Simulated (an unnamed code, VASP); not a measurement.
# Timings for Sc3TlAs4: PBEsol and r²SCAN

The system is a crystal of composition Sc3TlAs4. A relaxation of cell and atoms at the r²SCAN+rVV10 level (8 atoms, 4×4×4 k mesh) needed 40 min in VASP, with 1 MPI rank on an AMD EPYC (Zen 5).

Starting cell: 8 atoms, space group P-43m, edges of 6.173 Å, angles of 90°, 29.41 Å³ per atom. Relaxation of cell and atoms, computed with VASP 6.6.1. Settings: plane waves to 550 eV with PAW (As, Sc_sv, Tl_d); a 4×4×4 k mesh; no spin polarisation. r²SCAN+rVV10 took 40 min with 1 MPI rank on an AMD EPYC (Zen 5). Result: relaxed volume 29.93 Å³/atom, gap 1.90 eV.

The time of r²SCAN+rVV10 includes a first relaxation with PBE, which took 7.0 min.

Starting cell: 8 atoms, space group P-43m, edges of 5.659 Å, angles of 90°, 22.66 Å³ per atom. Relaxation of cell and atoms, run with the unnamed code. Settings: plane waves to 420 eV with PAW; a 4×4×4 k mesh; no spin polarisation; PBEsol. Result: relaxed volume 29.41 Å³/atom, gap 1.61 eV.

Each step of the r²SCAN+rVV10 run was launched with `mpirun -np 1 vasp_std > vasp.out`.

Times are wall-clock times, each measured once on a shared host, where other jobs can slow it. The unnamed code was a development build of December 2026. Gaps are read on the k mesh, which can miss the band edges. Results belong to these settings; their convergence is not shown here.
